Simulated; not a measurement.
# C3H2F2N2 at 3 levels of theory: results, times and hardware

C3H2F2N2 (SMILES Fc1cn[nH]c1F) has 9 atoms, and is taken here as neutral and with spin multiplicity 1. A run at the CCSD(T)/def2-SVP level (108 basis functions) finished in 10 s, on 2 threads of an Intel Xeon 6975P-C (Granite Rapids). Every run below took under a minute.

Neighbour distances include: C–F 1.33 Å, N–N 1.35 Å, C–N 1.34 to 1.36 Å, C–C 1.39 to 1.42 Å. Single points, computed with an electronic-structure code. Each one ran with 2 threads of an Intel Xeon 6975P-C (Granite Rapids).
- MP2 (def2-TZVPP, 245 functions; 7 frozen orbitals): 6.6 s; energy −424.00547 hartree, correlation energy −1.36170 hartree
- CCSD(T) (def2-SVP, 108 functions; 7 frozen orbitals): 10 s; energy −423.27211 hartree, correlation energy −1.13447 hartree

No cost ratio is given, since the runs differ in settings.

Another geometry was used too. Neighbour distances include: C–F 1.33 Å, N–N 1.33 Å, C–N 1.32 to 1.35 Å, C–C 1.38 to 1.40 Å. Single point, run with an electronic-structure code. Settings: def2-SVP (108 functions); no search from other starts. r²SCAN-D4 took 1.3 s on 2 threads of an Intel Xeon 6975P-C (Granite Rapids). Result: energy −424.12981 hartree, HOMO–LUMO gap 5.69 eV.

The CCSD(T)/def2-SVP run was launched with `dft run input.yaml --threads 2 --pin off --max-ram 5220MiB --events-out events.jsonl --progress --plain --runs-dir runs`.

Times are wall-clock times, each measured once on a shared host, where other jobs can slow it. The times of the program are those of a development build of December 2026. Unless noted, its times include a search for a lower state from other starts. Results belong to these settings; their convergence is not shown here.
